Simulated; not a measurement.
# Timings for TaF5: PBE and r²SCAN

The system is a crystal of composition TaF5. A run at the r²SCAN level (12 atoms, 4×4×4 k mesh) finished in 23 s, on 1 thread of an Intel Xeon 6975P-C (Granite Rapids). Every run below took under a minute.

Cell: 12 atoms, space group P2_1/m, edges of 5.565, 5.808 and 7.577 Å, angles of 90°, 99.9° and 90°, 20.10 Å³ per atom. Single points with forces and stress, computed with an electronic-structure code. Settings: no spin polarisation. Hardware for each run: 1 thread of an Intel Xeon 6975P-C (Granite Rapids).

| Method | Basis | k mesh | Gap (eV) | Pressure (GPa) | Largest force (eV/Å) | Wall time |
| --- | --- | --- | --- | --- | --- | --- |
| PBE | PAW, 420 eV | 4×2×2 | 5.70 | 0.0 | 0.003 | 4.0 s |
| r²SCAN | PAW, 500 eV | 4×4×4 | 6.24 | −2.8 | 0.555 | 23 s |

No ratio is drawn from the two times, since the runs differ in settings.

The r²SCAN run was launched with `dft run input.yaml --threads 1 --pin off --max-ram 2560MiB --backend cpu --events-out ev --progress --plain --runs-dir out`.

Times are wall-clock times, each measured once on a host shared with other jobs, which makes it rough. The program was a development build of December 2026, and later builds may differ in speed. Gaps are read on the k mesh, which can miss the band edges. The results hold for the settings shown, and need not be converged.
